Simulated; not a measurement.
CH5LiO2Si at 2 levels of theory: results, times and hardware

CH5LiO2Si (SMILES [Li][O][SiH2]OC) has 10 atoms, and is taken here as neutral and with spin multiplicity 1. A run at the r²SCAN-D4/def2-SVP level (94 basis functions) took 4.8 s, on 2 threads of an AMD EPYC (Zen 3). Every run below took under ten seconds.

Neighbour distances include: Si–O 1.59 to 1.64 Å, C–O 1.38 Å, Li–O 1.60 Å, Si–H 1.46 to 1.47 Å. Single points, computed with an electronic-structure code. Hardware for each run: 2 threads of an AMD EPYC (Zen 3).

Method     Basis                    Energy (hartree)  Wall time  Notes
r²SCAN-D4  def2-SVP (94 functions)  −488.31125        4.8 s      no search from other starts
HF         STO-3G (34 functions)    −481.01630        1.4 s

No cost ratio is given, since the runs differ in settings.

The r²SCAN-D4/def2-SVP run was launched with:
    dft run input.yaml --threads 2 --pin off --max-ram 4350MiB --events-out events.jsonl --progress --plain --runs-dir runs

Each time is the wall time of a single run on a host shared with other jobs, which makes it rough. The times of the program are those of a development build of December 2026. Unless noted, its times include a search for a lower state from other starts. The results hold for the settings shown, and need not be converged.
